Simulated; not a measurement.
CH6Al2O at 11 levels of theory: results, times and hardware

CH6Al2O has 10 atoms, and is taken here as neutral and with spin multiplicity 1. A run at the CCSD(T)/def2-TZVPP level (230 basis functions) took 75 s, on 2 threads of an AMD EPYC 7B13 (Zen 3). Every run below took under five minutes.

Neighbour distances include: Al–O 1.75 to 1.85 Å, Al–C 1.98 to 2.25 Å, C–O 1.52 Å, Al–H 1.57 to 1.58 Å. Single points, computed with an electronic-structure code. Each one ran with 2 threads of an AMD EPYC 7B13 (Zen 3).

Method      Basis                       Energy (hartree)  Correlation energy (hartree)  HOMO–LUMO gap (eV)  Dipole (D)  Wall time  Notes
BLYP-D4     def2-TZVPP (230 functions)  −601.84786        –                             4.70                –           2.4 s
RPBE        def2-TZVPP (230 functions)  −601.81402        –                             –                   –           2.4 s
B97M-V      def2-TZVPP (230 functions)  −601.74131        –                             5.22                –           10 s
r²SCAN-D4   def2-TZVPP (230 functions)  −601.75163        –                             5.34                1.80        6.0 s      also forces
HSE06-D4    def2-TZVPP (230 functions)  −601.48691        –                             5.91                –           4.1 s
PBE0-D4     def2-TZVPP (230 functions)  −601.50580        –                             6.67                –           3.6 s
r²SCAN0-D4  def2-TZVPP (230 functions)  −601.72687        –                             7.07                –           6.0 s
B2PLYP      def2-TZVPP (230 functions)  −601.54398        –                             –                   –           6.5 s      12 frozen orbitals
MP2         def2-QZVPP (434 functions)  −600.77606        −0.62443                      –                   –           24 s       12 frozen orbitals
RPA@PBE     def2-TZVPP (230 functions)  −601.08898        −1.01248                      –                   –           6.5 s      12 frozen orbitals
CCSD(T)     def2-TZVPP (230 functions)  −600.77579        −0.64500                      –                   –           75 s       12 frozen orbitals

At the same numerical settings on the same kind of machine, B2PLYP/def2-TZVPP took about 2.7 times as long as BLYP-D4/def2-TZVPP, RPA@PBE/def2-TZVPP about 2.7 times and CCSD(T)/def2-TZVPP about 31 times. No ratio to BLYP-D4/def2-TZVPP is drawn for r²SCAN-D4/def2-TZVPP or MP2/def2-QZVPP, since the runs differ in settings.

The CCSD(T)/def2-TZVPP run was launched with:
    dft run in.yaml --threads 2 --pin off --events-out ev --progress --plain --max-ram 4352MiB

Times are wall-clock times, each measured once on a host shared with other jobs, which makes it rough. The program was a development build of December 2026, and later builds may differ in speed. Unless noted, its times include a search for a lower state from other starts. Results belong to these settings; their convergence is not shown here.
